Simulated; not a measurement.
# The cost of calculations on CuAl

CuAl (SMILES [Al][Cu]) has 2 atoms, and is taken here as neutral and with spin multiplicity 1. A run at the PBE0-D4/def2-SVP level (49 basis functions) needed 1.1 s, on 2 threads of an Arm Neoverse N1.

Neighbour distances: Cu–Al 2.41 Å. Single points, run with an electronic-structure code. Each run used 2 threads of an Arm Neoverse N1.

| Method | Basis | Energy (hartree) | Wall time | Notes |
| --- | --- | --- | --- | --- |
| LDA | def2-TZVPP | −1879.13074 | 0.91 s |  |
| PBE-D4 | def2-TZVPP | −1882.56426 | 1.4 s |  |
| r²SCAN-D4 | def2-TZVPP | −1882.88338 | 3.4 s |  |
| B3LYP-D4 | def2-TZVPP | −1883.00915 | 2.4 s |  |
| PBE0-D4 | def2-SVP (49 functions) | −1882.23180 | 1.1 s |  |
| ωB97M-V | def2-TZVPP | −1882.82110 | 7.0 s |  |
| B2PLYP | def2-TZVPP | −1882.53519 | 4.1 s | 14 frozen orbitals |

On like hardware and at like settings, r²SCAN-D4/def2-TZVPP took about 2.4 times as long as PBE-D4/def2-TZVPP, ωB97M-V/def2-TZVPP about 5.1 times and B2PLYP/def2-TZVPP about 2.9 times. No ratio to PBE-D4/def2-TZVPP is drawn for PBE0-D4/def2-SVP, since the runs differ in settings.

The starting geometry is the same as above. Geometry optimisations, run with an electronic-structure code. Settings: def2-TZVPP. Each run used 2 threads of an Intel Xeon at 2.5 GHz (Skylake/Cascade Lake).

| Method | Energy (hartree) | Dipole (D) | Wall time | Notes |
| --- | --- | --- | --- | --- |
| PBE-D4 | −1882.56435 | 0.63 | 7.2 s |  |
| r²SCAN-D4 | −1882.88366 | 0.22 | 16 s |  |
| B2PLYP | −1882.53526 | – | 37 s | 14 frozen orbitals |

No ratio to PBE-D4 is drawn for r²SCAN-D4 or B2PLYP, because of possibly different numbers of steps.

The PBE0-D4/def2-SVP run was launched with `dft run input.yaml --threads 2 --pin off --max-ram 5120MiB --backend cpu --events-out ev --progress --plain --runs-dir out`.

Times are wall-clock times, each measured once on a shared host, where other jobs can slow it. The times of the program are those of a development build of December 2026. Unless noted, its times include a search for a lower state from other starts. The results hold for the settings shown, and need not be converged.
